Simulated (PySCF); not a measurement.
# NH2O at 7 levels of theory: results, times and hardware

NH2O (SMILES N[O-]) has 4 atoms, and is taken here with a charge of −1 and with spin multiplicity 1. A run at the CCSD(T)/jun-cc-pV(T+d)Z level (106 basis functions) needed 61 s in PySCF, on 1 thread of an AMD EPYC 7571. Every run below took under five minutes.

Neighbour distances: N–O 1.40 Å, N–H 1.04 Å. Single points, computed with PySCF 2.14.0 (with in-house routines).

| Method | Basis | Energy (hartree) | Correlation energy (hartree) | HOMO–LUMO gap (eV) | Wall time | Hardware | Notes |
| --- | --- | --- | --- | --- | --- | --- | --- |
| PBE-D3(BJ) | ma-def2-TZVP (82 functions) | −131.01535 | – | 0.82 | 1.4 s | 1 thread, AMD EPYC 7B13 (Zen 3) | density fitting |
| r²SCAN-D3(BJ) | ma-def2-TZVP (82 functions) | −131.07839 | – | 1.39 | 2.6 s | 1 thread, AMD EPYC 7B13 (Zen 3) | density fitting |
| HF | jun-cc-pV(T+d)Z (106 functions) | −130.40310 | – | 8.34 | 0.65 s | 1 thread, AMD EPYC 7571 | density fitting |
| HSE06 | ma-def2-TZVP (82 functions) | −131.01495 | – | 1.93 | 1.8 s | 1 thread, AMD EPYC 7B13 (Zen 3) | density fitting |
| PBE0-D3(BJ) | jun-cc-pV(T+d)Z (106 functions) | −131.00179 | – | 3.07 | 0.90 s | 1 thread, AMD EPYC 7B13 (Zen 3) | density fitting |
| MP2 | jun-cc-pV(T+d)Z (106 functions) | −130.89069 | −0.48753 | – | 3.3 s | 1 thread, AMD EPYC 7571 | 2 frozen orbitals |
| CCSD(T) | jun-cc-pV(T+d)Z (106 functions) | −130.91620 | −0.51305 | – | 61 s | 1 thread, AMD EPYC 7571 | 2 frozen orbitals |

With matching settings and hardware, CCSD(T)/jun-cc-pV(T+d)Z took about 18 times as long as MP2/jun-cc-pV(T+d)Z. The highest filled level lies above zero in at least one run, where the extra charge is then held only by the finite basis. MP2/jun-cc-pV(T+d)Z gives 95 % of the correlation energy of CCSD(T)/jun-cc-pV(T+d)Z.

Each time is the wall time of a single run on a shared host, where other jobs can slow it. The results hold for the settings shown, and need not be converged.
